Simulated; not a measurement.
# How long does r²SCAN take for GeF?

The system is a crystal of composition GeF. A run at the r²SCAN level (4 atoms, 12×12×8 k mesh) finished in 30 s, on 1 thread of an Intel Xeon 6975P-C (Granite Rapids). Every run below took under five minutes.

Cell: 4 atoms, space group C2/m, edges of 4.661, 4.661 and 6.553 Å, angles of 124.4°, 124.4° and 36.6°, 17.06 Å³ per atom. Single points with forces and stress, run with an electronic-structure code. Settings: a 12×12×8 k mesh; no spin polarisation. Each one ran with 1 thread of an Intel Xeon 6975P-C (Granite Rapids).

| Method | Basis | Gap (eV) | Pressure (GPa) | Largest force (eV/Å) | Wall time | Notes |
| --- | --- | --- | --- | --- | --- | --- |
| PBE | PAW, 420 eV | none | 0.0 | 0.000 | 69 s | also bands on a path, DOS, Bader charges, populations and fields on a grid |
| r²SCAN | PAW, 500 eV | none | −3.7 | 0.527 | 30 s |  |

No ratio is drawn from the two times, since the runs differ in settings.

The r²SCAN run was launched with `dft run input.yaml --threads 1 --pin off --max-ram 2560MiB --backend cpu --events-out ev --progress --plain --runs-dir out`.

Times are wall-clock times, each measured once on a shared host, where other jobs can slow it. The times of the program are those of a development build of December 2026. Results belong to these settings; their convergence is not shown here.
